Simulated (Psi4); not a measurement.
# What ωB97M-V and B2PLYP cost for C2H3O2

C2H3O2 (SMILES CO[C]=O) has 7 atoms, and is taken here as neutral and with spin multiplicity 4, which need not be its ground state. A run at the B2PLYP/6-311+G** level (106 basis functions) took 29 s in Psi4, on 1 thread of an Intel Xeon 6975P-C (Granite Rapids).

Neighbour distances: C–O 1.18 to 1.45 Å, C–H 1.09 Å. Single points, computed with Psi4 1.11. Settings: 6-311+G** (106 functions); unrestricted. Each run used 1 thread of an Intel Xeon 6975P-C (Granite Rapids).
- ωB97M-V: 2.7 min; energy −228.13587 hartree, dipole 3.78 D
- B2PLYP (4 frozen orbitals; density fitting for correlation): 29 s; energy −228.01823 hartree

No ratio is drawn from the two times, since the runs differ in settings.

The B2PLYP run was launched with `psi4 input.inp input.out -n 1`.

Times are wall-clock times, each measured once on a shared host, where other jobs can slow it. The results hold for the settings shown, and need not be converged.
